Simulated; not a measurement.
C4H4F4S at 3 levels of theory: results, times and hardware

C4H4F4S (SMILES FCCC(=S)C(F)(F)F) has 13 atoms, and is taken here as neutral and with spin multiplicity 1. A run at the CCSD(T)/def2-SVP level (150 basis functions) needed 63 s, on 4 threads of an Arm Neoverse V2. Every run below took under five minutes.

Neighbour distances: C–S 1.62 Å, C–F 1.33 to 1.38 Å, C–C 1.51 to 1.53 Å, C–H 1.10 Å. Single points, run with an electronic-structure code. Each run used 4 threads of an Arm Neoverse V2.

Method   Basis                       Energy (hartree)  Correlation energy (hartree)  Wall time  Notes
MP2      def2-TZVPP (346 functions)  −951.11904        −1.81188                      14 s       13 frozen orbitals
CCSD(T)  def2-SVP (150 functions)    −949.98640        −1.48763                      63 s       13 frozen orbitals

No cost ratio is given, since the runs differ in settings.

Another geometry was used too. Neighbour distances: C–S 1.61 Å, C–F 1.33 to 1.37 Å, C–C 1.49 to 1.54 Å, C–H 1.09 to 1.10 Å. Single point, run with an electronic-structure code. Settings: def2-SVP (150 functions); no search from other starts. r²SCAN-D4 took 2.4 s on 4 threads of an Arm Neoverse V2. Result: energy −951.54820 hartree.

The CCSD(T)/def2-SVP run was launched with:
    dft run input.yaml --threads 4 --pin off --max-ram 7830MiB --events-out events.jsonl --progress --plain --runs-dir runs

Times are wall-clock times, each measured once on a shared host, where other jobs can slow it. The program was a development build of December 2026, and later builds may differ in speed. Unless noted, its times include a search for a lower state from other starts. The results hold for the settings shown, and need not be converged.
